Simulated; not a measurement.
# Timings for Mo3Re: PBE and r²SCAN

The system is a crystal of composition Mo3Re. A relaxation of cell and atoms at the r²SCAN level (8 atoms, 4×4×4 k mesh) took 36 s, on 1 thread of a virtual AMD Turin (Zen 5). Every run below took under a minute.

Starting cell: 8 atoms, space group Pm-3n, edges of 5.040 Å, angles of 90°, 16.00 Å³ per atom. Relaxations of cell and atoms, computed with an electronic-structure code. Settings: a 4×4×4 k mesh; no spin polarisation.
- PBE (plane waves to 420 eV with PAW): 23 s on 1 thread of an Arm Neoverse V1; relaxed volume 15.78 Å³/atom, no gap
- r²SCAN (plane waves to 500 eV with PAW): 36 s on 1 thread of a virtual AMD Turin (Zen 5); relaxed volume 15.58 Å³/atom, no gap

No cost ratio is given, since the runs differ in hardware and settings.

The r²SCAN run was launched with `dft run input.yaml --threads 1 --pin off --max-ram 3072MiB --backend cpu --events-out ev --progress --plain --runs-dir out`.

Each time is the wall time of a single run on a shared host, where other jobs can slow it. The times of the program are those of a development build of December 2026. The results hold for the settings shown, and need not be converged.
